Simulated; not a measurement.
# AgGa63As64: results and run times by method

The system is a supercell of composition AgGa63As64 with a charge of +1 per cell. A run at the HSE06 level (128 atoms, 1×1×1 shifted k mesh) took 10 min, on one NVIDIA GB200 GPU and 8 threads of an Arm Neoverse V2.

Cell: 128 atoms, edges of 16.009 Å, angles of 60°, 22.67 Å³ per atom. Single point with forces, populations and analysis of states, run with an electronic-structure code. Settings: plane waves to 420 eV with PAW; a 1×1×1 shifted k mesh; spin-polarised; symmetry off. HSE06 took 10 min on one NVIDIA GB200 GPU and 8 threads of an Arm Neoverse V2. Result: largest force 0.269 eV/Å.

At one k point in this cell, the results of HSE06 may be off.

Starting cell: 128 atoms, edges of 16.009 Å, angles of 60°, 22.67 Å³ per atom. Its atoms' positions may differ from those above. Relaxation of the atoms, computed with an electronic-structure code. Further output: populations. Settings: plane waves to 420 eV with PAW; a 1×1×1 shifted k mesh; spin-polarised; symmetry off. PBEsol took 20 s on one NVIDIA GB200 GPU and 8 threads of an Arm Neoverse V2. Result: gap 0.01 eV, net moment 0.97 μB.

The HSE06 run was launched with `dft run in.yaml --threads 8 --pin off --max-ram 118750MiB --runs-dir r --events-out ev --progress --plain --backend cuda --devices 0, --max-vram 170GiB`.

Each time is the wall time of a single run on a shared host, where other jobs can slow it. Other jobs may have used the GPU too. The times of the program are those of a development build of December 2026. With spin, its times can include a search for a lower state. Gaps lie between the cell's highest filled and lowest empty level on the k mesh. Results belong to these settings; their convergence is not shown here.
